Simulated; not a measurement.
# Timings for C6H5Cl2F: r²SCAN and PBE0

C6H5Cl2F (SMILES FC1(Cl)C=CC(Cl)=CC1) has 14 atoms, and is taken here as neutral and with spin multiplicity 3, which need not be its ground state. A run at the PBE0/def2-SVPD level (237 basis functions) finished in 19 s, on 4 threads of an Arm Neoverse V1. Every run below took under a minute.

Neighbour distances: C–Cl 1.75 to 1.84 Å, C–F 1.37 Å, C–C 1.34 to 1.52 Å, C–H 1.09 to 1.11 Å. Single point, computed with an electronic-structure code. Settings: def2-SVPD (237 functions); unrestricted. PBE0 took 19 s on 4 threads of an Arm Neoverse V1. Result: energy −1250.59250 hartree.

Another geometry was used too. Neighbour distances: C–Cl 1.73 to 1.82 Å, C–F 1.37 Å, C–C 1.33 to 1.52 Å, C–H 1.08 to 1.10 Å. Single point, computed with an electronic-structure code. Settings: def2-SVP (159 functions); unrestricted; no search from other starts. r²SCAN-D4 took 7.2 s on 4 threads of an Arm Neoverse V1. Result: energy −1250.99770 hartree.

The PBE0/def2-SVPD run was launched with `dft run input.yaml --threads 4 --pin off --max-ram 7830MiB --events-out events.jsonl --progress --plain --runs-dir runs`.

Each time is the wall time of a single run on a shared host, where other jobs can slow it. The program was a development build of December 2026, and later builds may differ in speed. Unless noted, its times include a search for a lower state from other starts. Results belong to these settings; their convergence is not shown here.
